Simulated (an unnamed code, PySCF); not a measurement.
# C3H5NO2: results and run times by method

C3H5NO2 (SMILES CC(=O)C(N)=O) has 11 atoms, and is taken here as neutral and with spin multiplicity 1. A run at the CCSD(T)/def2-SVP level (109 basis functions) needed 13 s in the unnamed code, on 2 threads of an Intel Xeon at 2.7 GHz.

Neighbour distances include: C–O 1.21 Å, C–N 1.34 Å, C–C 1.49 to 1.54 Å, N–H 1.01 Å. Single points, run with the unnamed code. Each run used 2 threads of an Intel Xeon at 2.7 GHz.

| Method | Basis | Energy (hartree) | Correlation energy (hartree) | Wall time | Notes |
| --- | --- | --- | --- | --- | --- |
| MP2 | def2-TZVPP (256 functions) | −321.98883 | −1.14767 | 7.5 s | 6 frozen orbitals |
| CCSD(T) | def2-SVP (109 functions) | −321.45330 | −0.98948 | 13 s | 6 frozen orbitals |

No cost ratio is given, since the runs differ in settings.

Neighbour distances include: C–O 1.21 Å, C–N 1.34 Å, C–C 1.49 to 1.54 Å, N–H 1.01 Å. NMR calculation, run with PySCF 2.14.0 (with in-house routines). Settings: pcSseg-1 (127 functions); density fitting; PBE0. Result: mean C shielding 54.9 ppm, mean H shielding 27.93 ppm, HOMO–LUMO gap 5.39 eV.

Neighbour distances include: C–O 1.21 Å, C–N 1.34 Å, C–C 1.49 to 1.54 Å, N–H 1.01 Å. Single point, run with the unnamed code. Settings: def2-SVP (109 functions); no search from other starts. r²SCAN-D4 took 1.5 s on 2 threads of an Intel Xeon at 2.7 GHz. Result: energy −322.13371 hartree.

The CCSD(T)/def2-SVP run was launched with `dft run input.yaml --threads 2 --pin off --max-ram 4350MiB --events-out events.jsonl --progress --plain --runs-dir runs`.

Times are wall-clock times, each measured once on a host shared with other jobs, which makes it rough. The unnamed code was a development build of December 2026, and later builds may differ in speed. Unless noted, its times include a search for a lower state from other starts. Results belong to these settings; their convergence is not shown here.
